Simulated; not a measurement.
# LiVO3: results and run times by method

The system is a crystal of composition LiVO3. A run at the r²SCAN level (20 atoms, 4×4×4 k mesh) took 1.8 min, on 1 thread of an Arm Neoverse V1. Every run below took under five minutes.

Cell: 20 atoms, space group C2/c, edges of 6.608, 6.608 and 5.835 Å, angles of 106.6°, 106.6° and 78.1°, 11.59 Å³ per atom. Single points with forces, stress, populations and field gradients, computed with an electronic-structure code. Settings: a 4×4×4 k mesh; no spin polarisation. Hardware for each run: 1 thread of an Arm Neoverse V1.
- PBE (plane waves to 420 eV with PAW; also fields on a grid): 59 s; gap 2.99 eV, pressure 2.4 GPa, largest force 0.247 eV/Å
- r²SCAN (plane waves to 500 eV with PAW): 1.8 min; gap 3.31 eV, pressure −2.0 GPa, largest force 0.705 eV/Å

No ratio is drawn from the two times, since the runs differ in settings.

The r²SCAN run was launched with `dft run input.yaml --threads 1 --pin off --max-ram 2560MiB --backend cpu --events-out ev --progress --plain --runs-dir out`.

Each time is the wall time of a single run on a host shared with other jobs, which makes it rough. The program was a development build of December 2026, and later builds may differ in speed. Gaps are read on the k mesh, which can miss the band edges. Results belong to these settings; their convergence is not shown here.
